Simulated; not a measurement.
Timings for CH7NSSi3: r²SCAN, CCSD(T) and more

CH7NSSi3 (SMILES N#C[SiH]([SiH3])[SiH2]S) has 13 atoms, and is taken here as neutral and with spin multiplicity 1. A run at the CCSD(T)/def2-SVP level (135 basis functions) finished in 42 s, on 2 threads of an AMD EPYC (Zen 3).

Neighbour distances include: Si–S 2.17 Å, Si–Si 2.35 Å, Si–C 1.86 Å, C–N 1.16 Å. Single points, run with an electronic-structure code. Each one ran with 2 threads of an AMD EPYC (Zen 3).

Method   Basis                       Energy (hartree)  Correlation energy (hartree)  Wall time  Notes
MP2      def2-TZVPP (328 functions)  −1361.71295       −0.88163                      35 s       22 frozen orbitals
CCSD(T)  def2-SVP (135 functions)    −1361.08028       −0.80658                      42 s       22 frozen orbitals

No cost ratio is given, since the runs differ in settings.

Another geometry was used too. Neighbour distances include: Si–S 2.17 Å, Si–Si 2.33 Å, Si–C 1.87 Å, C–N 1.15 Å. Single point, computed with an electronic-structure code. Settings: def2-SVP (135 functions); no search from other starts. r²SCAN-D4 took 6.3 s on 2 threads of an AMD EPYC (Zen 3). Result: energy −1363.11472 hartree, HOMO–LUMO gap 4.76 eV.

The CCSD(T)/def2-SVP run was launched with:
    dft run input.yaml --threads 2 --pin off --max-ram 5220MiB --events-out events.jsonl --progress --plain --runs-dir runs

Each time is the wall time of a single run on a host shared with other jobs, which makes it rough. The times of the program are those of a development build of December 2026. Unless noted, its times include a search for a lower state from other starts. The results hold for the settings shown, and need not be converged.
